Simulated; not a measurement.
# AlB2NH3: results and run times by method

AlB2NH3 (SMILES B[B][N][AlH]) has 7 atoms, and is taken here as neutral and with spin multiplicity 2. A run at the CCSD(T)/def2-SVP level (75 basis functions) finished in 9.6 s, on 1 thread of an Arm Neoverse V1. Every run below took under a minute.

Neighbour distances include: Al–N 1.78 Å, B–N 1.29 Å, B–B 1.65 Å, Al–H 1.61 Å. Single points, computed with an electronic-structure code. Settings: unrestricted. Each one ran with 1 thread of an Arm Neoverse V1.
- PBE0 (def2-TZVPD, 181 functions; also forces): 13 s; energy −348.43833 hartree, dipole 0.54 D
- MP2 (def2-TZVPP, 177 functions; 8 frozen orbitals): 14 s; energy −347.95657 hartree, correlation energy −0.43798 hartree
- CCSD(T) (def2-SVP, 75 functions; 8 frozen orbitals): 9.6 s; energy −347.72270 hartree, correlation energy −0.40922 hartree

No ratio to PBE0/def2-TZVPD is drawn for MP2/def2-TZVPP or CCSD(T)/def2-SVP, since the runs differ in settings.

Another geometry was used too. Neighbour distances include: Al–N 1.78 Å, B–N 1.28 Å, B–B 1.60 Å, Al–H 1.61 Å. Single point, run with an electronic-structure code. Settings: def2-SVP (75 functions); unrestricted; no search from other starts. r²SCAN-D4 took 3.6 s on 1 thread of an Arm Neoverse V1. Result: energy −348.38297 hartree.

The CCSD(T)/def2-SVP run was launched with `dft run input.yaml --threads 1 --pin off --max-ram 2610MiB --events-out events.jsonl --progress --plain --runs-dir runs`.

Times are wall-clock times, each measured once on a host shared with other jobs, which makes it rough. The program was a development build of December 2026, and later builds may differ in speed. Unless noted, its times include a search for a lower state from other starts. Results belong to these settings; their convergence is not shown here.
